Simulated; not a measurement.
# Na2Be2O3: results and run times by method

The system is a crystal of composition Na2Be2O3. A run at the r²SCAN level (14 atoms, 5×4×5 k mesh) needed 55 s, on 1 thread of an Arm Neoverse V1.

Cell: 14 atoms, space group P2_1/c, edges of 4.943, 5.312 and 5.361 Å, angles of 90°, 113.1° and 90°, 9.25 Å³ per atom. Single points with forces, stress and field gradients, computed with an electronic-structure code. Settings: a 5×4×5 k mesh; no spin polarisation. Each run used 1 thread of an Arm Neoverse V1.
- PBE (plane waves to 460 eV with PAW with unfrozen cores): 2.0 min; gap 4.28 eV, pressure −0.4 GPa, largest force 0.063 eV/Å
- r²SCAN (plane waves to 500 eV with PAW; also populations): 55 s; gap 4.95 eV, pressure −4.6 GPa, largest force 0.076 eV/Å

No cost ratio is given, since the runs differ in settings.

The r²SCAN run was launched with `dft run input.yaml --threads 1 --pin off --max-ram 2560MiB --backend cpu --events-out ev --progress --plain --runs-dir out`.

Times are wall-clock times, each measured once on a host shared with other jobs, which makes it rough. The program was a development build of December 2026, and later builds may differ in speed. Gaps are read on the k mesh, which can miss the band edges. The results hold for the settings shown, and need not be converged.
